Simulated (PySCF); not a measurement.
What PBE and B3LYP cost for C8H8O3

C8H8O3 (SMILES O=C(O)C(O)c1ccccc1) has 19 atoms, and is taken here as neutral and with spin multiplicity 1. An NMR calculation at the B3LYP/pcSseg-1 level (227 basis functions) took 82 s in PySCF, on 1 thread of an Intel Xeon at 2.3 GHz.

Neighbour distances: C–O 1.20 to 1.40 Å, C–C 1.38 to 1.52 Å, O–H 0.97 Å, C–H 1.08 to 1.10 Å. NMR calculations, run with PySCF 2.14.0 (with in-house routines). Settings: pcSseg-1 (227 functions); density fitting. Each run used 1 thread of an Intel Xeon at 2.3 GHz.

Method  Mean C shielding (ppm)  Mean H shielding (ppm)  HOMO–LUMO gap (eV)  Wall time
PBE     50.3                    25.07                   4.53                2.3 min
B3LYP   47.1                    25.24                   6.15                82 s
PBE0    52.9                    25.02                   6.58                2.0 min

No ratio to PBE is drawn for B3LYP or PBE0, because of possibly different loads on the hosts. A busy host probably lengthened the runs of PBE, B3LYP and PBE0.

Each time is the wall time of a single run on a host shared with other jobs, which makes it rough. The results hold for the settings shown, and need not be converged.
